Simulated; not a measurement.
# What PBE and full CI cost for CH2NSi

CH2NSi (SMILES N#C[SiH2]) has 5 atoms, and is taken here as neutral and with spin multiplicity 4, which need not be its ground state. A run at the full CI/STO-3G level (21 basis functions) needed 2.3 min, on 1 thread of an Arm Neoverse V1. Every run below took under five minutes.

Neighbour distances: Si–C 1.83 Å, C–N 1.15 Å, Si–H 1.48 Å. Single points, run with an electronic-structure code. Settings: STO-3G (21 functions); unrestricted. Each run used 1 thread of an Arm Neoverse V1.

| Method | Energy (hartree) | Correlation energy (hartree) | Wall time | Notes |
| --- | --- | --- | --- | --- |
| PBE | −378.36194 | – | 4.2 s |  |
| SVWN5 | −376.61503 | – | 2.9 s |  |
| r²SCAN | −378.58360 | – | 9.6 s |  |
| HF | −377.62422 | – | 0.34 s |  |
| B3LYP | −378.64094 | – | 2.9 s |  |
| HSE06 | −378.41508 | – | 3.9 s |  |
| ωB97M-V | −378.65127 | – | 41 s |  |
| B2PLYP | −378.36257 | – | 3.3 s | 7 frozen orbitals |
| MP2 | −377.71652 | −0.09231 | 0.38 s | 7 frozen orbitals |
| RPA@PBE | −377.82838 | −0.23127 | 5.7 s | 7 frozen orbitals |
| CCSD(T) | −377.77695 | −0.15273 | 0.60 s | 7 frozen orbitals |
| full CI | −377.77914 | – | 2.3 min | 7 frozen orbitals |

No ratio to PBE is drawn for the higher levels, because of different settings or searches for a lower state. MP2 gives 60 % of the correlation energy of CCSD(T).

The full CI run was launched with `dft run run.yaml --threads 1 --pin off --max-ram 2610MiB --events-out events.jsonl --progress --plain --runs-dir runs`.

Each time is the wall time of a single run on a shared host, where other jobs can slow it. The times of the program are those of a development build of December 2026. Unless noted, its times include a search for a lower state from other starts. The results hold for the settings shown, and need not be converged.
